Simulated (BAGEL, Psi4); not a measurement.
# CAlF2N: results and run times by method

CAlF2N (SMILES N#[C][Al]([F])[F]) has 5 atoms, and is taken here as neutral and with spin multiplicity 3, which need not be its ground state. A run at the B3LYP/6-31G* level (79 basis functions) finished in 39 s in Psi4, on 1 thread of an AMD EPYC 7R43 (Zen 3). Every run below took under a minute.

Neighbour distances: Al–F 1.63 Å, Al–C 1.90 Å, C–N 1.15 Å. Single point with forces, computed with Psi4 1.11. Settings: 6-31G* (79 functions); unrestricted; Cartesian functions. B3LYP took 39 s on 1 thread of an AMD EPYC 7R43 (Zen 3). Result: energy −534.87923 hartree, dipole 1.83 D.

The geometry is the same as above. Single point, run with BAGEL 1.2.2. Settings: aug-cc-pVDZ (119 functions); unrestricted; density fitting with qzvpp-jkfit. HF took 8.7 s on 1 thread of an Arm Neoverse V2. Result: energy −533.10493 hartree, dipole 2.65 D.

The B3LYP/6-31G* run was launched with `psi4 --qcschema job.json -n 1 --memory 1600MB`.

Times are wall-clock times, each measured once on a shared host, where other jobs can slow it. Results belong to these settings; their convergence is not shown here.
